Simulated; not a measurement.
# Ga2P2: results and run times by method

Ga2P2 has 4 atoms, and is taken here as neutral and with spin multiplicity 3, which need not be its ground state. A run at the CCSD(T)/def2-TZVPP level (180 basis functions) took 2.2 min, on 4 threads of an Arm Neoverse V2, building on an earlier run.

Neighbour distances: Ga–P 2.62 to 2.63 Å, P–P 2.09 Å. Single points, run with an electronic-structure code. Settings: unrestricted; no search from other starts. Hardware for each run: 4 threads of an Arm Neoverse V2.

| Method | Basis | Energy (hartree) | Correlation energy (hartree) | Wall time | Notes |
| --- | --- | --- | --- | --- | --- |
| BLYP-D4 | def2-TZVP (170 functions) | −4532.62132 | – | 2.2 s | started from an earlier run |
| PBE-D4 | def2-TZVP (170 functions) | −4531.57259 | – | 2.0 s | started from an earlier run |
| r²SCAN-D4 | def2-TZVP (170 functions) | −4532.37265 | – | 7.0 s | started from an earlier run |
| HF | STO-3G (54 functions) | −4475.79437 | – | 2.2 s |  |
| HSE06-D4 | def2-TZVP (170 functions) | −4531.67682 | – | 4.4 s | started from an earlier run |
| PBE0-D4 | def2-TZVP (170 functions) | −4531.69066 | – | 5.5 s | started from an earlier run |
| MP2 | def2-TZVP (170 functions) | −4528.67663 | −0.67316 | 4.3 s | 28 frozen orbitals; started from an earlier run |
| CCSD(T) | def2-TZVPP (180 functions) | −4528.73724 | −0.73369 | 2.2 min | 28 frozen orbitals; started from an earlier run |

No ratio to PBE-D4/def2-TZVP is drawn for the higher levels, because of different settings or a start from an earlier run. ⟨S²⟩ of the unrestricted determinant reaches 2.58, against 2.00 for a pure spin state.

The CCSD(T)/def2-TZVPP run was launched with `dft run in.yaml --threads 4 --pin off --events-out ev --progress --plain --max-ram 4787MiB`.

Each time is the wall time of a single run on a shared host, where other jobs can slow it. The times of the program are those of a development build of December 2026. The results hold for the settings shown, and need not be converged.
